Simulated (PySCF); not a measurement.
# C8H8Gd: results and run times by method

C8H8Gd has 17 atoms, and is taken here with a charge of −1 and with spin multiplicity 1. A run at the CAM-B3LYP level (185 basis functions) took 2.8 min in PySCF, on 4 threads of an Arm Neoverse V1, building on an earlier run. Every run below took under five minutes.

Neighbour distances: Gd–C 2.53 to 2.60 Å, C–C 1.44 to 1.48 Å, C–H 1.09 Å. Single points with forces, run with PySCF 2.14.0. Settings: Gd lcecp-1-SVP with ECP53, C def2-SVP, H def2-SVP (185 functions); density fitting; 7 f electrons in the core, outside the multiplicity; started from an earlier run. Each one ran with 4 threads of an Arm Neoverse V1.

| Method | Energy (hartree) | HOMO–LUMO gap (eV) | Wall time |
| --- | --- | --- | --- |
| BLYP | −345.00636 | 0.89 | 15 s |
| TPSS | −345.28881 | 1.20 | 26 s |
| r²SCAN | −345.03634 | 1.50 | 26 s |
| CAM-B3LYP | −344.96741 | 4.30 | 2.8 min |

No ratio to BLYP is drawn for TPSS, r²SCAN or CAM-B3LYP, because of a start from an earlier run. The highest filled level lies above zero in at least one run, where the extra charge is then held only by the finite basis.

The CAM-B3LYP run was launched with `OMP_NUM_THREADS=4 python run.py`.

Times are wall-clock times, each measured once on a host shared with other jobs, which makes it rough. The results hold for the settings shown, and need not be converged.
